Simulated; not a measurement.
# Timings for Ru14Ni: PBEsol and r²SCAN

The system is a supercell of composition Ru14Ni. A run at the r²SCAN level (15 atoms, 4×4×2 k mesh) needed 99 s, on 8 threads of an Arm Neoverse V1. Every run below took under five minutes.

Cell: 15 atoms, edges of 5.445, 5.445 and 8.574 Å, angles of 90°, 90° and 120°, 14.68 Å³ per atom. Single points with forces, computed with an electronic-structure code. Settings: a 4×4×2 k mesh; spin-polarised. Each one ran with 8 threads of an Arm Neoverse V1.

| Method | Basis | Gap (eV) | Largest force (eV/Å) | Net moment (μB) | Wall time |
| --- | --- | --- | --- | --- | --- |
| PBEsol | PAW (an earlier set), 420 eV | none | 0.116 | 0.24 | 94 s |
| r²SCAN | PAW (an earlier set), 500 eV | none | 0.140 | 1.71 | 99 s |

No cost ratio is given, since the runs differ in settings.

The r²SCAN run was launched with `dft run input.yaml --threads 8 --pin off --max-ram 18841MiB --backend cpu --events-out ev --progress --plain --runs-dir out`.

Each time is the wall time of a single run on a shared host, where other jobs can slow it. The times of the program are those of a development build of December 2026. With spin, its times can include a search for a lower state. Some runs may not have reached the lowest state. Results belong to these settings; their convergence is not shown here.
